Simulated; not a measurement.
Timings for C4H4Se: PBE, CCSD(T) and more

C4H4Se (SMILES c1cc[se]c1) has 9 atoms, and is taken here as neutral and with spin multiplicity 3, which need not be its ground state. A run at the CCSD(T)/def2-SVP level (108 basis functions) finished in 4.8 min, on 1 thread of an Arm Neoverse V2. Every run below took under five minutes.

Neighbour distances: C–Se 1.85 Å, C–C 1.36 to 1.42 Å, C–H 1.08 Å. Single points, run with an electronic-structure code. Settings: def2-SVP (108 functions); unrestricted. Each one ran with 1 thread of an Arm Neoverse V2.

Method   Energy (hartree)  Correlation energy (hartree)  Wall time  Notes
BLYP     −2555.77540       –                             27 s
PBE      −2555.25527       –                             28 s
r²SCAN   −2555.72419       –                             63 s
HF       −2553.09418       –                             20 s
B3LYP    −2555.84954       –                             40 s
BHLYP    −2555.70401       –                             66 s
PBE0     −2555.35043       –                             40 s
B2PLYP   −2555.24459       –                             71 s       13 frozen orbitals
MP2      −2553.79084       −0.69666                      16 s       13 frozen orbitals
CCSD(T)  −2553.87182       −0.77764                      4.8 min    13 frozen orbitals

No ratio to PBE is drawn for the higher levels, because of different settings or searches for a lower state. ⟨S²⟩ of the unrestricted determinant reaches 2.20, against 2.00 for a pure spin state. MP2 gives 90 % of the correlation energy of CCSD(T).

The CCSD(T) run was launched with:
    dft run input.yaml --threads 1 --pin off --max-ram 3480MiB --events-out events.jsonl --progress --plain --runs-dir runs

Times are wall-clock times, each measured once on a host shared with other jobs, which makes it rough. The times of the program are those of a development build of December 2026. Unless noted, its times include a search for a lower state from other starts. The results hold for the settings shown, and need not be converged.
